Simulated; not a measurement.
# Timings for CH8GaN: PBE, PBE0 and more

CH8GaN has 11 atoms, and is taken here as neutral and with spin multiplicity 3, which need not be its ground state. A run at the PBE0-D4/def2-TZVP level (158 basis functions) finished in 10 s, on 4 threads of an Arm Neoverse V1.

Neighbour distances include: Ga–N 2.16 Å, C–N 1.47 Å, Ga–H 1.59 Å, N–H 1.03 Å. Single points, run with an electronic-structure code. Settings: def2-TZVP (158 functions); unrestricted; no search from other starts. Each run used 4 threads of an Arm Neoverse V1.
- PBE-D4 (started from an earlier run): 3.5 s; energy −2021.91560 hartree
- r²SCAN-D4 (started from an earlier run): 14 s; energy −2022.26151 hartree
- PBE0-D4: 10 s; energy −2021.95733 hartree

No ratio to PBE-D4 is drawn for r²SCAN-D4 or PBE0-D4, because of different settings or a start from an earlier run.

The PBE0-D4 run was launched with `dft run in.yaml --threads 4 --pin off --events-out ev --progress --plain --max-ram 3916MiB`.

Each time is the wall time of a single run on a shared host, where other jobs can slow it. The program was a development build of December 2026, and later builds may differ in speed. Results belong to these settings; their convergence is not shown here.
